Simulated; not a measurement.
# The cost of calculations on ZnSiAs2

The system is a crystal of composition ZnSiAs2. A run at the HSE06 level (8 atoms, 4×4×2 k mesh) needed 94 s, on one NVIDIA H100 GPU and 2 threads of an AMD EPYC 7R13 (Zen 3). Every run below took under five minutes.

Cell: 8 atoms, space group P-4m2, edges of 3.929, 3.929 and 11.260 Å, angles of 90°, 21.73 Å³ per atom. Single points with forces, stress and bands on a path, run with an electronic-structure code. Settings: no spin polarisation.

| Method | Basis | k mesh | Gap (eV) | Pressure (GPa) | Largest force (eV/Å) | Wall time | Hardware |
| --- | --- | --- | --- | --- | --- | --- | --- |
| PBE | PAW, 420 eV | 6×6×2 | none | 2.4 | 0.126 | 20 s | 2 threads, AMD EPYC 7R13 (Zen 3) |
| r²SCAN | PAW, 500 eV | 6×6×2 | none | 0.0 | 0.005 | 18 s | 2 threads, AMD EPYC 7R13 (Zen 3) |
| HSE06 | PAW, 420 eV | 4×4×2 | none | 0.7 | 0.229 | 94 s | 1 × NVIDIA H100 + 2 threads, AMD EPYC 7R13 (Zen 3) |

No ratio to PBE is drawn for r²SCAN or HSE06, since the runs differ in hardware or settings.

Starting cell: 4 atoms, space group P-4m2, edges of 3.941, 3.941 and 5.711 Å, angles of 90°, 22.18 Å³ per atom. Relaxations of cell and atoms, computed with an electronic-structure code. Settings: a 6×6×4 k mesh; no spin polarisation. Each one ran with 2 threads of an AMD EPYC 9R45 (Zen 5).

| Method | Basis | Relaxed volume (Å³/atom) | Gap (eV) | Wall time |
| --- | --- | --- | --- | --- |
| PBEsol | PAW, 420 eV | 21.27 | 0.09 | 6.9 s |
| r²SCAN | PAW, 500 eV | 21.43 | 0.45 | 15 s |

No cost ratio is given, since the runs differ in settings.

Starting cell: 4 atoms, space group P-4m2, edges of 3.892, 3.892 and 5.660 Å, angles of 90°, 21.43 Å³ per atom. Relaxation of cell and atoms, run with an electronic-structure code. Settings: plane waves to 420 eV with PAW; a 4×4×4 k mesh; no spin polarisation. HSE06 took 1.8 min on 2 threads of an AMD EPYC 9R45 (Zen 5). Result: relaxed volume 21.66 Å³/atom, gap 0.82 eV.

The HSE06 (relaxation) run was launched with `dft run input.yaml --threads 2 --pin off --max-ram 2211MiB --backend cpu --events-out ev --progress --plain --runs-dir out`.

Each time is the wall time of a single run on a shared host, where other jobs can slow it. Other jobs may have used the GPU too. The times of the program are those of a development build of December 2026. Gaps are read on the k mesh, which can miss the band edges. Results belong to these settings; their convergence is not shown here.
